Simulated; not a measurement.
Ta8N8O at 3 levels of theory: results, times and hardware

The system is a supercell of composition Ta8N8O. A run at the r²SCAN level (17 atoms, 4×4×4 k mesh) needed 52 s, on 4 threads of an Arm Neoverse N1. Every run below took under five minutes.

Cell: 17 atoms, edges of 6.245 Å, angles of 60°, 10.13 Å³ per atom. Single points with forces, run with an electronic-structure code. Settings: no spin polarisation. Each run used 4 threads of an Arm Neoverse N1.

Method  Basis                         k mesh  Gap (eV)  Largest force (eV/Å)  Wall time
PBE     PAW (an earlier set), 420 eV  7×7×7   none      0.127                 2.8 min
PBEsol  PAW (an earlier set), 420 eV  4×4×4   none      0.085                 30 s
r²SCAN  PAW (an earlier set), 500 eV  4×4×4   none      0.305                 52 s

No ratio to PBE is drawn for r²SCAN, since the runs differ in settings.

The r²SCAN run was launched with:
    dft run input.yaml --threads 4 --pin off --max-ram 9420MiB --backend cpu --events-out ev --progress --plain --runs-dir out

Each time is the wall time of a single run on a host shared with other jobs, which makes it rough. The times of the program are those of a development build of December 2026. The results hold for the settings shown, and need not be converged.
